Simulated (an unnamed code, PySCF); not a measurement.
# The cost of calculations on C7H8

C7H8 (SMILES C=C1C=CCC=C1) has 15 atoms, and is taken here as neutral and with spin multiplicity 1. A run at the CCSD(T)/def2-TZVPP level (329 basis functions) finished in 14 s in the unnamed code, on one NVIDIA H100 GPU and 2 threads of an AMD EPYC 7R13 (Zen 3).

Neighbour distances: C–C 1.33 to 1.49 Å, C–H 1.08 to 1.10 Å. Single points, run with the unnamed code. Each one ran with one NVIDIA H100 GPU and 2 threads of an AMD EPYC 7R13 (Zen 3).

| Method | Basis | Energy (hartree) | Correlation energy (hartree) | HOMO–LUMO gap (eV) | Dipole (D) | Wall time | Notes |
| --- | --- | --- | --- | --- | --- | --- | --- |
| BLYP-D4 | def2-TZVPP (329 functions) | −271.51763 | – | 3.50 | – | 8.5 s |  |
| revPBE-D4 | def2-TZVPP (329 functions) | −271.58261 | – | 3.53 | – | 7.5 s |  |
| B97M-V | def2-TZVPP (329 functions) | −271.63163 | – | 3.87 | – | 8.5 s |  |
| r²SCAN-D4 | def2-TZVPP (329 functions) | −271.45268 | – | 3.80 | 1.11 | 7.0 s | also forces |
| BHLYP-D4 | def2-TZVPP (329 functions) | −271.46009 | – | 7.16 | – | 5.5 s |  |
| HSE06-D4 | def2-TZVPP (329 functions) | −271.27608 | – | 4.57 | – | 4.6 s |  |
| PBE0-D4 | def2-TZVPP (329 functions) | −271.29281 | – | 5.33 | – | 4.4 s |  |
| B2PLYP | def2-TZVPP (329 functions) | −271.36534 | – | – | – | 7.5 s | 7 frozen orbitals |
| MP2 | def2-QZVPP (639 functions) | −270.98805 | −1.18468 | – | – | 5.5 s | 7 frozen orbitals |
| RPA@PBE | def2-TZVPP (329 functions) | −271.54017 | −1.81450 | – | – | 5.5 s | 7 frozen orbitals |
| CCSD(T) | def2-TZVPP (329 functions) | −271.00840 | −1.21663 | – | – | 14 s | 7 frozen orbitals |

No ratio to BLYP-D4/def2-TZVPP is drawn for the higher levels, because of different settings or a GPU on a shared host.

Neighbour distances: C–C 1.33 to 1.49 Å, C–H 1.08 to 1.10 Å. Single points, run with PySCF 2.14.0. Settings: 6-31G* (114 functions). Each run used 1 thread of an Intel Xeon at 2.7 GHz.

| Method | Energy (hartree) | Correlation energy (hartree) | HOMO–LUMO gap (eV) | Dipole (D) | Notes |
| --- | --- | --- | --- | --- | --- |
| PBE | −271.13770 | – | 3.59 | 0.96 |  |
| r²SCAN | −271.33563 | – | 3.86 | 0.99 |  |
| B3LYP | −271.50986 | – | 5.06 | 0.90 |  |
| B2PLYP | −271.18251 | – | – | – | 7 frozen orbitals |
| CCSD(T) | −270.65799 | −0.96825 | – | – | 7 frozen orbitals |

The CCSD(T)/def2-TZVPP run was launched with `dft run in.yaml --threads 2 --pin off --events-out ev --progress --plain --max-ram 32768MiB --backend cuda --devices 0, --max-vram 18GiB`.

Times are wall-clock times, each measured once on a shared host, where other jobs can slow it. Other jobs may have used the GPU too. The times of the unnamed code are those of a development build of December 2026. Unless noted, its times include a search for a lower state from other starts. Results belong to these settings; their convergence is not shown here.
